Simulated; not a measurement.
C2H6F4MoO2: results and run times by method

C2H6F4MoO2 (SMILES C[O][Mo]([F])([F])([F])([F])[O]C) has 15 atoms, and is taken here as neutral and with spin multiplicity 1. A run at the CCSD(T)/def2-TZVPP level (388 basis functions) took 60 s, on one NVIDIA H100 GPU and 4 threads of an AMD EPYC 7R13 (Zen 3).

Neighbour distances: Mo–F 1.86 Å, Mo–O 1.81 Å, C–O 1.40 Å, C–H 1.09 Å. Single points, run with an electronic-structure code. Settings: core potential. Hardware for each run: one NVIDIA H100 GPU and 4 threads of an AMD EPYC 7R13 (Zen 3).

Method     Basis                       Energy (hartree)  Correlation energy (hartree)  HOMO–LUMO gap (eV)  Dipole (D)  Wall time  Notes
LDA        def2-TZVPP (388 functions)  −693.93310        –                             3.80                –           9.5 s
BLYP-D4    def2-TZVPP (388 functions)  −698.29543        –                             3.82                –           11 s
B97M-V     def2-TZVPP (388 functions)  −698.18027        –                             4.18                –           14 s
r²SCAN-D4  def2-TZVPP (388 functions)  −698.13435        –                             4.09                4.28        11 s       also forces
BHLYP-D4   def2-TZVPP (388 functions)  −697.92134        –                             8.12                –           9.0 s
HSE06-D4   def2-TZVPP (388 functions)  −697.66496        –                             5.15                –           7.5 s
PBE0-D4    def2-TZVPP (388 functions)  −697.69332        –                             5.93                –           11 s
PBE-QIDH   def2-TZVPP (388 functions)  −697.53314        –                             –                   –           12 s       8 frozen orbitals
MP2        def2-QZVPP (717 functions)  −697.30181        −2.65487                      –                   –           12 s       8 frozen orbitals
RPA@PBE    def2-TZVPP (388 functions)  −698.08712        −3.64845                      –                   –           7.5 s      8 frozen orbitals
CCSD(T)    def2-TZVPP (388 functions)  −697.13080        −2.51923                      –                   –           60 s       8 frozen orbitals

No ratio to LDA/def2-TZVPP is drawn for the higher levels, because of different settings or a GPU on a shared host.

The CCSD(T)/def2-TZVPP run was launched with:
    dft run in.yaml --threads 4 --pin off --events-out ev --progress --plain --max-ram 66560MiB --backend cuda --devices 0, --max-vram 37GiB

Times are wall-clock times, each measured once on a host shared with other jobs, which makes it rough. Other jobs may have used the GPU too. The times of the program are those of a development build of December 2026. Unless noted, its times include a search for a lower state from other starts. Results belong to these settings; their convergence is not shown here.
